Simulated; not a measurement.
# C4H7BSSi: results and run times by method

C4H7BSSi (SMILES BC1=C[SiH](S)C=C1) has 14 atoms, and is taken here as neutral and with spin multiplicity 1. A run at the CCSD(T)/def2-SVP level (141 basis functions) needed 32 s, on 2 threads of an Intel Xeon Platinum 8259CL (Cascade Lake). Every run below took under a minute.

Neighbour distances include: Si–S 2.16 Å, Si–C 1.87 to 1.88 Å, C–C 1.35 to 1.50 Å, B–C 1.55 Å. Single points, run with an electronic-structure code. Hardware for each run: 2 threads of an Intel Xeon Platinum 8259CL (Cascade Lake).
- MP2 (def2-TZVPP, 337 functions; 15 frozen orbitals): 21 s; energy −867.78289 hartree, correlation energy −1.01613 hartree
- CCSD(T) (def2-SVP, 141 functions; 15 frozen orbitals): 32 s; energy −867.25397 hartree, correlation energy −0.92579 hartree

No cost ratio is given, since the runs differ in settings.

Another geometry was used too. Neighbour distances include: Si–S 2.16 Å, Si–C 1.88 Å, C–C 1.34 to 1.47 Å, B–C 1.55 Å. Single point, run with an electronic-structure code. Settings: def2-SVP (141 functions); no search from other starts. r²SCAN-D4 took 3.3 s on 2 threads of an Intel Xeon Platinum 8259CL (Cascade Lake). Result: energy −868.62605 hartree, HOMO–LUMO gap 2.78 eV.

The CCSD(T)/def2-SVP run was launched with `dft run input.yaml --threads 2 --pin off --max-ram 5220MiB --events-out events.jsonl --progress --plain --runs-dir runs`.

Times are wall-clock times, each measured once on a host shared with other jobs, which makes it rough. The times of the program are those of a development build of December 2026. Unless noted, its times include a search for a lower state from other starts. The results hold for the settings shown, and need not be converged.
